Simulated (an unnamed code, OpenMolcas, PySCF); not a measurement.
# C3H9As at 16 levels of theory: results, times and hardware

C3H9As (SMILES C[As](C)C) has 13 atoms, and is taken here as neutral and with spin multiplicity 1. A run at the CCSD(T)/def2-TZVPP level (267 basis functions) needed 3.0 min in the unnamed code, on 4 threads of an Intel Xeon at 2.7 GHz.

Neighbour distances: C–As 1.96 Å, C–H 1.09 Å. Single points, computed with the unnamed code. Hardware for each run: 4 threads of an Intel Xeon at 2.7 GHz.

| Method | Basis | Energy (hartree) | Correlation energy (hartree) | HOMO–LUMO gap (eV) | Dipole (D) | Wall time | Notes |
| --- | --- | --- | --- | --- | --- | --- | --- |
| LDA | def2-TZVPP (267 functions) | −2351.21113 | – | 5.71 | – | 2.0 s |  |
| revPBE-D4 | def2-TZVPP (267 functions) | −2355.47605 | – | 5.78 | – | 2.6 s |  |
| B97M-V | def2-TZVPP (267 functions) | −2355.25399 | – | 6.21 | – | 7.5 s |  |
| r²SCAN-D4 | def2-TZVPP (267 functions) | −2355.57849 | – | 6.35 | 1.02 | 4.5 s | also forces |
| BHLYP-D4 | def2-TZVPP (267 functions) | −2355.57594 | – | 9.22 | – | 4.3 s |  |
| HSE06-D4 | def2-TZVPP (267 functions) | −2355.24020 | – | 6.88 | – | 4.2 s |  |
| PBE0-D4 | def2-TZVPP (267 functions) | −2355.24709 | – | 7.65 | – | 3.7 s |  |
| PBE-QIDH | def2-TZVPP (267 functions) | −2354.90456 | – | – | – | 7.5 s | 12 frozen orbitals |
| MP2 | def2-QZVPP (530 functions) | −2354.27578 | −1.13321 | – | – | 37 s | 12 frozen orbitals |
| RPA@PBE | def2-TZVPP (267 functions) | −2354.39468 | −1.35328 | – | – | 6.0 s | 12 frozen orbitals |
| CCSD(T) | def2-TZVPP (267 functions) | −2353.98599 | −0.89451 | – | – | 3.0 min | 12 frozen orbitals |

On like hardware and at like settings, PBE-QIDH/def2-TZVPP took about 3.8 times as long as LDA/def2-TZVPP, RPA@PBE/def2-TZVPP about 3.1 times and CCSD(T)/def2-TZVPP about 90 times. No ratio to LDA/def2-TZVPP is drawn for r²SCAN-D4/def2-TZVPP or MP2/def2-QZVPP, since the runs differ in settings.

Neighbour distances: C–As 1.96 Å, C–H 1.09 Å. Single points, run with OpenMolcas 26.06. Settings: def2-SVP (119 functions). Hardware for each run: 1 thread of an Arm Neoverse V1.

| Method | Energy (hartree) | Correlation energy (hartree) | HOMO–LUMO gap (eV) | Dipole (D) | Notes |
| --- | --- | --- | --- | --- | --- |
| PBE | −2354.73070 | – | 6.02 | 0.99 | also forces |
| r²SCAN | −2355.16431 | – | 6.54 | 1.07 | also forces |
| HF | −2352.67761 | – | 13.47 | 1.06 | also forces |
| B3LYP | −2355.29383 | – | 7.54 | 0.92 | also forces |
| B2PLYP | −2354.70930 | – | – | – | 12 frozen orbitals |
| MP2 | −2353.35698 | −0.67938 | – | – | 12 frozen orbitals |

Another geometry was used too. Neighbour distances: C–As 1.98 Å, C–H 1.09 Å. Single points, computed with PySCF 2.14.0. Settings: def2-TZVPD (246 functions); density fitting. Hardware for each run: 2 threads of an Arm Neoverse V2.

| Method | Energy (hartree) | HOMO–LUMO gap (eV) | Dipole (D) |
| --- | --- | --- | --- |
| PBE | −2355.14553 | 5.24 | 0.96 |
| r²SCAN | −2355.57331 | 6.05 | 1.05 |
| HF | −2353.08909 | 11.00 | 1.12 |
| B3LYP | −2355.71321 | 6.49 | 0.92 |

The CCSD(T)/def2-TZVPP run was launched with `dft run in.yaml --threads 4 --pin off --events-out ev --progress --plain --max-ram 10444MiB`.

Each time is the wall time of a single run on a shared host, where other jobs can slow it. The unnamed code was a development build of December 2026, and later builds may differ in speed. Unless noted, its times include a search for a lower state from other starts. Results belong to these settings; their convergence is not shown here.
